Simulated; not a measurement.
# Timings for CuGaNH4S: HF and r²SCAN

CuGaNH4S (SMILES [NH3+][Cu-][S][GaH+]) has 8 atoms, and is taken here with a charge of +1 and with spin multiplicity 1. A run at the r²SCAN-D4/def2-SVP level (115 basis functions) finished in 1.8 s, on 2 threads of an Intel Xeon Platinum 8488C (Sapphire Rapids). Every run below took under ten seconds.

Neighbour distances include: Ga–S 2.14 Å, Cu–S 2.20 Å, Cu–N 1.94 Å, Ga–H 1.59 Å. Single points, computed with an electronic-structure code. Hardware for each run: 2 threads of an Intel Xeon Platinum 8488C (Sapphire Rapids).
- r²SCAN-D4 (def2-SVP, 115 functions; no search from other starts): 1.8 s; energy −4019.86683 hartree, HOMO–LUMO gap 3.29 eV
- HF (STO-3G, 54 functions): 3.9 s; energy −3970.28041 hartree

No ratio is drawn from the two times, since the runs differ in settings.

The r²SCAN-D4/def2-SVP run was launched with `dft run input.yaml --threads 2 --pin off --max-ram 4350MiB --events-out events.jsonl --progress --plain --runs-dir runs`.

Each time is the wall time of a single run on a shared host, where other jobs can slow it. The program was a development build of December 2026, and later builds may differ in speed. Unless noted, its times include a search for a lower state from other starts. The results hold for the settings shown, and need not be converged.
